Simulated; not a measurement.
# GeNH3 at 10 levels of theory: results, times and hardware

GeNH3 has 5 atoms, and is taken here as neutral and with spin multiplicity 5, which need not be its ground state. A run at the CCSDT(Q)/cc-pVDZ level (56 basis functions) took 39 s, on 1 thread of an Arm Neoverse V1. Every run below took under a minute.

Neighbour distances: Ge–N 1.85 Å, Ge–H 1.56 Å, N–H 1.01 Å. Single points, computed with an electronic-structure code. Settings: cc-pVDZ (56 functions); unrestricted. Each run used 1 thread of an Arm Neoverse V1.

| Method | Energy (hartree) | Correlation energy (hartree) | Wall time | Notes |
| --- | --- | --- | --- | --- |
| PBE | −2132.82772 | – | 2.4 s |  |
| r²SCAN | −2133.17764 | – | 4.9 s |  |
| HF | −2131.26858 | – | 1.4 s |  |
| B3LYP | −2133.25709 | – | 2.9 s |  |
| PBE0 | −2132.88938 | – | 2.7 s |  |
| ωB97M-V | −2133.05738 | – | 12 s |  |
| B2PLYP | −2132.73128 | – | 2.5 s | 15 frozen orbitals |
| RPA@PBE | −2131.62826 | −0.38928 | 3.2 s | 15 frozen orbitals |
| CCSD(T) | −2131.51233 | −0.24374 | 3.8 s | 15 frozen orbitals |
| CCSDT(Q) | −2131.51365 | −0.24506 | 39 s | 15 frozen orbitals |

No ratio to PBE is drawn for the higher levels, because of searches for a lower state. CCSDT(Q) lies 1.32 millihartree below CCSD(T).

The CCSDT(Q) run was launched with `dft run in.yaml --threads 1 --pin off --events-out ev --progress --plain --max-ram 2393MiB`.

Times are wall-clock times, each measured once on a shared host, where other jobs can slow it. The times of the program are those of a development build of December 2026. Unless noted, its times include a search for a lower state from other starts. The results hold for the settings shown, and need not be converged.
